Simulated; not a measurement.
C4H5BN2O: results and run times by method

C4H5BN2O (SMILES Bc1cn[nH]c1C=O) has 13 atoms, and is taken here as neutral and with spin multiplicity 1. A run at the r²SCAN-D4/def2-SVP level (137 basis functions) finished in 3.9 s, on 2 threads of an Intel Xeon at 2.7 GHz. Every run below took under ten seconds.

Neighbour distances include: C–O 1.21 Å, N–N 1.32 Å, C–N 1.32 to 1.35 Å, C–C 1.41 to 1.45 Å. Single points, computed with an electronic-structure code. Each one ran with 2 threads of an Intel Xeon at 2.7 GHz.

Method     Basis                     Energy (hartree)  HOMO–LUMO gap (eV)  Wall time  Notes
r²SCAN-D4  def2-SVP (137 functions)  −364.49822        3.23                3.9 s      no search from other starts
HF         STO-3G (45 functions)     −358.15872        –                   0.49 s

No cost ratio is given, since the runs differ in settings.

The r²SCAN-D4/def2-SVP run was launched with:
    dft run input.yaml --threads 2 --pin off --max-ram 5220MiB --events-out events.jsonl --progress --plain --runs-dir runs

Each time is the wall time of a single run on a shared host, where other jobs can slow it. The program was a development build of December 2026, and later builds may differ in speed. Unless noted, its times include a search for a lower state from other starts. Results belong to these settings; their convergence is not shown here.
